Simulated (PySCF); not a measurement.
# C7H7FS at 2 levels of theory: results, times and hardware

C7H7FS (SMILES FCc1ccc(S)cc1) has 16 atoms, and is taken here as neutral and with spin multiplicity 1. A TDDFT calculation at the PBE0/def2-SVPD level (246 basis functions) needed 70 s in PySCF, on 1 thread of an Arm Neoverse V1. Every run below took under five minutes.

Neighbour distances include: C–S 1.77 Å, C–F 1.37 Å, C–C 1.38 to 1.50 Å, S–H 1.33 Å. TDDFT calculations with polarisability, computed with PySCF 2.14.0 (with in-house routines). Settings: density fitting. Hardware for each run: 1 thread of an Arm Neoverse V1.
- PBE (pcSseg-1, 195 functions; 3 singlets; Tamm–Dancoff): 39 s; lowest singlet excitation 4.35 eV, HOMO–LUMO gap 3.95 eV
- PBE0 (def2-SVPD, 246 functions; 6 singlets and 2 triplets; also fields on a grid): 70 s; lowest singlet excitation 4.75 eV, HOMO–LUMO gap 5.76 eV

No cost ratio is given, since the runs differ in settings.

Each time is the wall time of a single run on a shared host, where other jobs can slow it. The results hold for the settings shown, and need not be converged.
